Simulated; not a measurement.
# Timings for SiN3H7: PBE, CCSD(T) and more

SiN3H7 has 11 atoms, and is taken here as neutral and with spin multiplicity 1. A run at the CCSD(T)/def2-TZVPP level (233 basis functions) finished in 74 s, on 4 threads of an Arm Neoverse V2.

Neighbour distances: Si–N 1.58 to 1.69 Å, N–H 1.00 to 1.01 Å, H–H 0.75 Å. No bond of normal length joins SiN3H5 and H2, which come within 2.48 Å. The geometry need not be a minimum. Single points, computed with an electronic-structure code. Each run used 4 threads of an Arm Neoverse V2.

| Method | Basis | Energy (hartree) | Correlation energy (hartree) | HOMO–LUMO gap (eV) | Wall time | Notes |
| --- | --- | --- | --- | --- | --- | --- |
| LDA | def2-TZVPP (233 functions) | −455.52516 | – | – | 0.85 s |  |
| PBE-D4 | def2-TZVPP (233 functions) | −457.72317 | – | – | 1.4 s |  |
| B97M-V | def2-TZVPP (233 functions) | −457.96901 | – | – | 6.0 s |  |
| r²SCAN-D4 | def2-TZVPP (233 functions) | −457.95496 | – | – | 2.5 s |  |
| HF | STO-3G (31 functions) | −450.78716 | – | – | 0.10 s |  |
| B3LYP-D4 | def2-TZVPP (233 functions) | −458.11385 | – | – | 1.6 s |  |
| PBE0-D4 | def2-TZVPP (233 functions) | −457.75775 | – | 6.51 | 1.9 s |  |
| ωB97M-V | def2-TZVPP (233 functions) | −457.98042 | – | – | 5.5 s |  |
| PBE-QIDH | def2-TZVPP (233 functions) | −457.64707 | – | – | 3.5 s | 8 frozen orbitals |
| MP2 | def2-QZVPP (451 functions) | −457.32158 | −0.83930 | – | 13 s | 8 frozen orbitals |
| RPA@PBE | def2-TZVPP (233 functions) | −457.68410 | −1.26812 | – | 3.8 s | 8 frozen orbitals |
| CCSD(T) | def2-TZVPP (233 functions) | −457.30679 | −0.84347 | – | 74 s | 8 frozen orbitals |

On like hardware and at like settings, PBE-QIDH/def2-TZVPP took about 2.6 times as long as PBE-D4/def2-TZVPP, RPA@PBE/def2-TZVPP about 2.8 times and CCSD(T)/def2-TZVPP about 55 times. No ratio to PBE-D4/def2-TZVPP is drawn for MP2/def2-QZVPP, since the runs differ in settings.

The CCSD(T)/def2-TZVPP run was launched with `dft run in.yaml --threads 4 --pin off --events-out ev --progress --plain --max-ram 9574MiB`.

Each time is the wall time of a single run on a shared host, where other jobs can slow it. The program was a development build of December 2026, and later builds may differ in speed. Unless noted, its times include a search for a lower state from other starts. The results hold for the settings shown, and need not be converged.
